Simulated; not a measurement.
# Ge2SiH: results and run times by method

Ge2SiH has 4 atoms, and is taken here as neutral and with spin multiplicity 6, which need not be its ground state. A run at the full CI/STO-3G level (46 basis functions) took 23 s, on 1 thread of an Arm Neoverse V1.

Neighbour distances: Ge–Ge 2.40 Å, Ge–Si 2.33 Å, Si–H 1.54 Å. Single points, computed with an electronic-structure code. Hardware for each run: 1 thread of an Arm Neoverse V1.

| Method | Basis | Energy (hartree) | Correlation energy (hartree) | Dipole (D) | Wall time | Notes |
| --- | --- | --- | --- | --- | --- | --- |
| PBE | cc-pVDZ (77 functions) | −4443.08103 | – | – | 9.0 s | unrestricted |
| B97M-V | cc-pVDZ (77 functions) | −4442.98465 | – | – | 32 s | unrestricted |
| r²SCAN | cc-pVDZ (77 functions) | −4443.80257 | – | 0.64 | 26 s | unrestricted; also forces |
| HF | cc-pVDZ (77 functions) | −4440.03190 | – | – | 18 s | unrestricted |
| B3LYP | cc-pVDZ (77 functions) | −4443.95656 | – | – | 14 s | unrestricted |
| BHLYP | cc-pVDZ (77 functions) | −4443.80348 | – | – | 11 s | unrestricted |
| PBE0 | cc-pVDZ (77 functions) | −4443.20825 | – | 0.40 | 17 s | unrestricted; also forces |
| B2PLYP | cc-pVDZ (77 functions) | −4442.88292 | – | – | 22 s | 33 frozen orbitals; unrestricted |
| MP2 | cc-pVDZ (77 functions) | −4440.21902 | −0.18712 | – | 4.4 s | 33 frozen orbitals; unrestricted; no search from other starts |
| RPA@PBE | cc-pVDZ (77 functions) | −4440.38084 | −0.39115 | – | 15 s | 33 frozen orbitals; unrestricted |
| SC-NEVPT2(13,11) | cc-pVDZ (77 functions) | −4440.22639 | – | – | 38 s | frozen core; restricted open-shell |
| BCCD(T) | cc-pVDZ (77 functions) | −4440.27832 | −0.24643 | – | 78 s | 33 frozen orbitals; unrestricted |
| CCSDT(Q) | cc-pVDZ (77 functions) | −4440.28175 | −0.24985 | – | 4.3 min | 33 frozen orbitals; unrestricted |
| full CI | STO-3G (46 functions) | −4389.53388 | – | – | 23 s | 33 frozen orbitals; restricted open-shell; also forces |

No ratio to PBE/cc-pVDZ is drawn for the higher levels, because of different settings or searches for a lower state. The T1 diagnostic reaches 0.093, so coupled cluster is less dependable here than usual.

The full CI/STO-3G run was launched with `dft run in.yaml --threads 1 --pin off --events-out ev --progress --plain --max-ram 2393MiB`.

Each time is the wall time of a single run on a shared host, where other jobs can slow it. The program was a development build of December 2026, and later builds may differ in speed. Unless noted, its times include a search for a lower state from other starts. Results belong to these settings; their convergence is not shown here.
